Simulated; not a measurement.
# La2AsI2: results and run times by method

The system is a crystal of composition La2AsI2. A relaxation of cell and atoms at the r²SCAN level (5 atoms, 9×9×4 k mesh) finished in 27 s, on 8 threads of an Intel Xeon Platinum 8488C (Sapphire Rapids). Every run below took under a minute.

Starting cell: 5 atoms, space group P-3m1, edges of 4.432, 4.432 and 11.229 Å, angles of 90°, 90° and 120°, 38.21 Å³ per atom. Relaxations of cell and atoms, computed with an electronic-structure code. Settings: a 9×9×4 k mesh; no spin polarisation.

| Method | Basis | Relaxed volume (Å³/atom) | Gap (eV) | Wall time | Hardware |
| --- | --- | --- | --- | --- | --- |
| PBE | PAW, 420 eV | 39.76 | none | 45 s | 8 threads, Arm Neoverse V1 |
| PBEsol | PAW, 420 eV | 35.77 | none | 32 s | 8 threads, Arm Neoverse V1 |
| r²SCAN | PAW, 500 eV | 37.93 | none | 27 s | 8 threads, Intel Xeon Platinum 8488C (Sapphire Rapids) |

No ratio to PBE is drawn for r²SCAN, since the runs differ in hardware and settings.

The r²SCAN run was launched with `dft run input.yaml --threads 8 --pin off --max-ram 14336MiB --backend cpu --events-out ev --progress --plain --runs-dir out`.

Each time is the wall time of a single run on a host shared with other jobs, which makes it rough. The times of the program are those of a development build of December 2026. Results belong to these settings; their convergence is not shown here.
